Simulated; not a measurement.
# The cost of calculations on C3H10OSn

C3H10OSn (SMILES C[CH](C)[SnH-][OH2+]) has 15 atoms, and is taken here as neutral and with spin multiplicity 1. A run at the CCSD(T)/def2-SVP level (132 basis functions) needed 42 s, on 2 threads of an Intel Xeon at 2.7 GHz. Every run below took under a minute.

Neighbour distances include: Sn–O 2.43 Å, Sn–C 2.26 Å, C–C 1.52 to 1.53 Å, Sn–H 1.79 Å. Single points, run with an electronic-structure code. Settings: core potential. Hardware for each run: 2 threads of an Intel Xeon at 2.7 GHz.
- PBE0 (def2-SVPD, 195 functions; also forces): 9.0 s; energy −409.48199 hartree, HOMO–LUMO gap 4.22 eV, dipole 3.15 D
- MP2 (def2-TZVPP, 314 functions; 8 frozen orbitals): 23 s; energy −408.81150 hartree, correlation energy −1.12075 hartree
- CCSD(T) (def2-SVP, 132 functions; 8 frozen orbitals): 42 s; energy −408.29761 hartree, correlation energy −0.83619 hartree

No ratio to PBE0/def2-SVPD is drawn for MP2/def2-TZVPP or CCSD(T)/def2-SVP, since the runs differ in settings.

Another geometry was used too. Neighbour distances include: Sn–O 2.52 Å, Sn–C 2.31 Å, C–C 1.53 Å, Sn–H 1.83 Å. Single point, computed with an electronic-structure code. Settings: def2-SVP (132 functions); no search from other starts; core potential. r²SCAN-D4 took 2.3 s on 2 threads of an Intel Xeon at 2.7 GHz. Result: energy −409.65039 hartree.

The CCSD(T)/def2-SVP run was launched with `dft run input.yaml --threads 2 --pin off --max-ram 4350MiB --events-out events.jsonl --progress --plain --runs-dir runs`.

Times are wall-clock times, each measured once on a host shared with other jobs, which makes it rough. The program was a development build of December 2026, and later builds may differ in speed. Unless noted, its times include a search for a lower state from other starts. Results belong to these settings; their convergence is not shown here.
